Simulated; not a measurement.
# The cost of calculations on Ga2SbN

The system is a crystal of composition Ga2SbN. A run at the HSE06 level (4 atoms, 4×4×4 k mesh) took 25 s, on 4 threads of an Arm Neoverse V2. Every run below took under five minutes.

Cell: 4 atoms, space group R3m, edges of 6.796 Å, angles of 31.8°, 19.35 Å³ per atom. Single points with forces and stress, computed with an electronic-structure code. Settings: no spin polarisation.

| Method | Basis | k mesh | Gap (eV) | Pressure (GPa) | Largest force (eV/Å) | Wall time | Hardware | Notes |
| --- | --- | --- | --- | --- | --- | --- | --- | --- |
| PBE | PAW, 420 eV | 8×8×8 | none | 3.1 | 0.303 | 13 s | 2 threads, Arm Neoverse V1 | also bands on a path and fields on a grid |
| r²SCAN | PAW, 500 eV | 6×6×6 | none | 0.2 | 0.407 | 6.0 s | 4 threads, Arm Neoverse V2 | also fields on a grid |
| HSE06 | PAW, 420 eV | 4×4×4 | none | −0.2 | 0.168 | 25 s | 4 threads, Arm Neoverse V2 |  |

No ratio to PBE is drawn for r²SCAN or HSE06, since the runs differ in hardware and settings.

Starting cell: 8 atoms, space group R3m, edges of 13.400 Å, angles of 16°, 19.96 Å³ per atom. Relaxation of cell and atoms, run with an electronic-structure code. Settings: plane waves to 500 eV with PAW; an 8×8×8 k mesh; no spin polarisation. r²SCAN took 3.8 min on 4 threads of an Arm Neoverse V1. Result: relaxed volume 19.35 Å³/atom, no gap.

The HSE06 run was launched with `dft run input.yaml --threads 4 --pin off --max-ram 3686MiB --backend cpu --events-out ev --progress --plain --runs-dir out`.

Times are wall-clock times, each measured once on a shared host, where other jobs can slow it. The program was a development build of December 2026, and later builds may differ in speed. The 4×4×4 mesh is coarse, and a denser one would cost more. Results belong to these settings; their convergence is not shown here.
